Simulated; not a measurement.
# Timings for C4H5NS2: r²SCAN, CCSD(T) and more

C4H5NS2 (SMILES CSc1cscn1) has 12 atoms, and is taken here as neutral and with spin multiplicity 1. A run at the CCSD(T)/def2-SVP level (131 basis functions) took 17 s, on 4 threads of an Arm Neoverse V1. Every run below took under a minute.

Neighbour distances: C–S 1.73 to 1.82 Å, C–N 1.30 to 1.37 Å, C–C 1.38 Å, C–H 1.09 to 1.10 Å. Single points, computed with an electronic-structure code. Each run used 4 threads of an Arm Neoverse V1.

| Method | Basis | Energy (hartree) | Correlation energy (hartree) | Wall time | Notes |
| --- | --- | --- | --- | --- | --- |
| MP2 | def2-TZVPP (309 functions) | −1005.16621 | −1.19780 | 8.7 s | 15 frozen orbitals |
| CCSD(T) | def2-SVP (131 functions) | −1004.50188 | −1.05099 | 17 s | 15 frozen orbitals |

No ratio is drawn from the two times, since the runs differ in settings.

Another geometry was used too. Neighbour distances: C–S 1.72 to 1.82 Å, C–N 1.28 to 1.36 Å, C–C 1.37 Å, C–H 1.07 to 1.09 Å. Single point, run with an electronic-structure code. Settings: def2-SVP (131 functions); no search from other starts. r²SCAN-D4 took 1.9 s on 4 threads of an Arm Neoverse V1. Result: energy −1005.98101 hartree.

The CCSD(T)/def2-SVP run was launched with `dft run input.yaml --threads 4 --pin off --max-ram 7830MiB --events-out events.jsonl --progress --plain --runs-dir runs`.

Each time is the wall time of a single run on a host shared with other jobs, which makes it rough. The times of the program are those of a development build of December 2026. Unless noted, its times include a search for a lower state from other starts. Results belong to these settings; their convergence is not shown here.
